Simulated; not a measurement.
# Timings for WHOCl4F: CAM-B3LYP and PBE0

WHOCl4F has 8 atoms, and is taken here with a charge of −1 and with spin multiplicity 2. A run at the PBE0/def2-SVPD level (197 basis functions) took 14 s, on 2 threads of an Arm Neoverse V2. Every run below took under five minutes.

Neighbour distances: W–Cl 2.31 Å, W–F 1.86 Å, W–O 1.82 Å, O–H 0.96 Å. Single point, run with an electronic-structure code. Settings: def2-SVPD (197 functions); unrestricted; no search from other starts; core potential. PBE0 took 14 s on 2 threads of an Arm Neoverse V2. Result: energy −2082.46392 hartree.

Another geometry was used too. Neighbour distances: W–Cl 2.27 to 2.30 Å, W–F 1.87 Å, W–O 1.86 Å, O–H 0.96 Å. Single point with forces, run with an electronic-structure code. Settings: def2-TZVPD (316 functions); unrestricted; core potential. CAM-B3LYP took 2.6 min on 4 threads of an Intel Xeon Platinum 8488C (Sapphire Rapids). Result: energy −2084.02945 hartree.

The PBE0/def2-SVPD run was launched with `dft run input.yaml --threads 2 --pin off --max-ram 6090MiB --events-out events.jsonl --progress --plain --runs-dir runs`.

Times are wall-clock times, each measured once on a shared host, where other jobs can slow it. The program was a development build of December 2026, and later builds may differ in speed. Unless noted, its times include a search for a lower state from other starts. The results hold for the settings shown, and need not be converged.
